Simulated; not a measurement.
The cost of calculations on C2H8BN

C2H8BN has 12 atoms, and is taken here with a charge of +1 and with spin multiplicity 2. A run at the revPBE0-D3(BJ)/aug-pcseg-2 level (368 basis functions) finished in 19 s, on 2 threads of an Arm Neoverse V2. Every run below took under a minute.

Neighbour distances include: C–N 1.45 Å, C–C 1.53 Å, B–C 1.55 Å, N–H 1.01 Å. Single points, computed with an electronic-structure code. Each run used 2 threads of an Arm Neoverse V2.

Method          Basis                        Energy (hartree)  Correlation energy (hartree)  Wall time  Notes
RPBE            def2-TZVPD (220 functions)   −160.33663        –                             7.0 s      unrestricted
revPBE0-D3(BJ)  aug-pcseg-2 (368 functions)  −160.33522        –                             19 s       unrestricted; scalar-relativistic; also forces
MP2             6-31++G** (120 functions)    −159.72444        −0.51588                      3.0 s      4 frozen orbitals; restricted open-shell

No ratio to RPBE/def2-TZVPD is drawn for revPBE0-D3(BJ)/aug-pcseg-2 or MP2/6-31++G**, since the runs differ in settings.

The revPBE0-D3(BJ)/aug-pcseg-2 run was launched with:
    dft run in.yaml --threads 2 --pin off --events-out ev --progress --plain --max-ram 4352MiB

Times are wall-clock times, each measured once on a host shared with other jobs, which makes it rough. The program was a development build of December 2026, and later builds may differ in speed. Unless noted, its times include a search for a lower state from other starts. The results hold for the settings shown, and need not be converged.
